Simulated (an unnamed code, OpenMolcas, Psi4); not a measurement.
How long does CCSD(T) take for SiH3O4?

SiH3O4 (SMILES [O][Si](O)(O)O) has 8 atoms, and is taken here as neutral and with spin multiplicity 2. A run at the CCSD(T)/def2-TZVPP level (208 basis functions) finished in 1.8 min in the unnamed code, on 4 threads of an Intel Xeon 6975P-C (Granite Rapids).

Neighbour distances: Si–O 1.62 to 1.66 Å, O–H 0.96 Å. Single points, run with the unnamed code. Settings: unrestricted. Hardware for each run: 4 threads of an Intel Xeon 6975P-C (Granite Rapids).

Method        Basis                       Energy (hartree)  Correlation energy (hartree)  Dipole (D)  Wall time  Notes
BLYP-D4       def2-TZVPP (208 functions)  −592.44271        –                             –           3.0 s
revPBE-D4     def2-TZVPP (208 functions)  −592.32188        –                             –           2.5 s
B97M-V        def2-TZVPP (208 functions)  −592.30954        –                             –           11 s
r²SCAN-D4     def2-TZVPP (208 functions)  −592.31140        –                             1.81        6.0 s      also forces
CAM-B3LYP-D4  def2-TZVPP (208 functions)  −592.39982        –                             –           6.0 s
HSE06-D4      def2-TZVPP (208 functions)  −592.01710        –                             –           5.5 s
PBE0-D4       def2-TZVPP (208 functions)  −592.03688        –                             –           5.5 s
B2PLYP        def2-TZVPP (208 functions)  −592.16943        –                             –           7.0 s      9 frozen orbitals
MP2           def2-QZVPP (388 functions)  −591.58139        −1.09896                      –           23 s       9 frozen orbitals
RPA@PBE       def2-TZVPP (208 functions)  −591.96268        −1.59220                      –           7.5 s      9 frozen orbitals
CCSD(T)       def2-TZVPP (208 functions)  −591.52620        −1.06815                      –           1.8 min    9 frozen orbitals

No ratio to BLYP-D4/def2-TZVPP is drawn for the higher levels, because of different settings or searches for a lower state.

Neighbour distances: Si–O 1.62 to 1.66 Å, O–H 0.96 Å. Single points, computed with Psi4 1.11. Settings: 6-31G* (80 functions); unrestricted.

Method   Energy (hartree)  Correlation energy (hartree)  Dipole (D)  Notes
PBE      −591.78404        –                             2.12
r²SCAN   −592.08938        –                             1.88        also forces
HF       −590.24747        –                             1.47
ωB97M-V  −592.16153        –                             1.60
B2PLYP   −591.87020        –                             –           9 frozen orbitals; density fitting for correlation
MP2      −590.98917        −0.74170                      –           9 frozen orbitals
MP3      −591.00582        −0.75836                      –           9 frozen orbitals
CCSD     −591.01826        −0.77079                      –           9 frozen orbitals

MP2 gives 96 % of the correlation energy of CCSD.

Neighbour distances: Si–O 1.62 to 1.66 Å, O–H 0.96 Å. Single points, computed with the unnamed code. Settings: unrestricted.

Method   Basis                       Energy (hartree)  Correlation energy (hartree)  Dipole (D)  Wall time  Hardware                                            Notes
PBE-D4   def2-TZVPP (208 functions)  −592.01144        –                             2.08        6.5 s      2 threads, AMD EPYC 7R13 (Zen 3)                    also forces
MP2      def2-QZVPP (388 functions)  −591.58139        −1.09895                      –           9.5 s      1 × NVIDIA H100 + 2 threads, AMD EPYC 7R13 (Zen 3)  9 frozen orbitals
CCSD(T)  def2-TZVPP (208 functions)  −591.52620        −1.06814                      –           5.5 s      1 × NVIDIA H100 + 2 threads, AMD EPYC 7R13 (Zen 3)  9 frozen orbitals

No ratio to PBE-D4/def2-TZVPP is drawn for MP2/def2-QZVPP or CCSD(T)/def2-TZVPP, since the runs differ in hardware and settings.

Neighbour distances: Si–O 1.62 to 1.66 Å, O–H 0.96 Å. Single points, run with OpenMolcas 26.06. Settings: 6-31G* (80 functions). Hardware for each run: 1 thread of an Intel Xeon 6975P-C (Granite Rapids).

Method   Energy (hartree)  Dipole (D)  Notes
PBE      −591.78404        2.12        unrestricted; also forces
r²SCAN   −592.08937        1.88        unrestricted
HF       −590.24747        1.47        unrestricted; also forces
PBE0     −591.81774        1.69        unrestricted; also forces
CCSD(T)  −591.03136        –           9 frozen orbitals; restricted open-shell

On like hardware and at like settings, PBE0 took about as long as PBE. No ratio to PBE is drawn for r²SCAN or CCSD(T), since the runs differ in settings.

The CCSD(T)/def2-TZVPP (CPU) run was launched with:
    dft run in.yaml --threads 4 --pin off --events-out ev --progress --plain --max-ram 10444MiB

Times are wall-clock times, each measured once on a shared host, where other jobs can slow it. Other jobs may have used the GPU too. The times of the unnamed code are those of a development build of December 2026. Unless noted, its times include a search for a lower state from other starts. The results hold for the settings shown, and need not be converged.
